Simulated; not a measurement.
# C30H20N6S2: results and run times by method

C30H20N6S2 (SMILES Sc1ccc(-c2ccc(-c3ccc(-c4ccc(-c5ccc(-c6ccc(S)nc6)nc5)nc4)nc3)nc2)nc1) has 58 atoms, and is taken here as neutral and with spin multiplicity 1. A run at the PBE0-D4/def2-SVP level (640 basis functions) needed 13 s, on one NVIDIA H100 GPU and 2 threads of an AMD EPYC 7R13 (Zen 3), building on an earlier run.

Neighbour distances include: C–S 1.77 Å, C–N 1.33 to 1.35 Å, C–C 1.39 to 1.48 Å, S–H 1.36 Å. Single points, run with an electronic-structure code. Settings: def2-SVP (640 functions); no search from other starts; density fitting; started from an earlier run. Each one ran with one NVIDIA H100 GPU and 2 threads of an AMD EPYC 7R13 (Zen 3).

| Method | Energy (hartree) | HOMO–LUMO gap (eV) | Dipole (D) | Wall time | Notes |
| --- | --- | --- | --- | --- | --- |
| PBE-D4 | −2276.79922 | 2.10 | – | 9.0 s |  |
| r²SCAN-D4 | −2277.97937 | 2.31 | 7.35 | 15 s | also forces |
| PBE0-D4 | −2276.93248 | 3.57 | – | 13 s |  |

No ratio to PBE-D4 is drawn for r²SCAN-D4 or PBE0-D4, because of different settings or a start from an earlier run. A busy host probably lengthened the run of PBE0-D4.

The PBE0-D4 run was launched with `dft run in.yaml --threads 2 --pin off --events-out ev --progress --plain --max-ram 32768MiB --backend cuda --devices 0, --max-vram 18GiB`.

Times are wall-clock times, each measured once on a host shared with other jobs, which makes it rough. Other jobs may have used the GPU too. The times of the program are those of a development build of December 2026. Results belong to these settings; their convergence is not shown here.
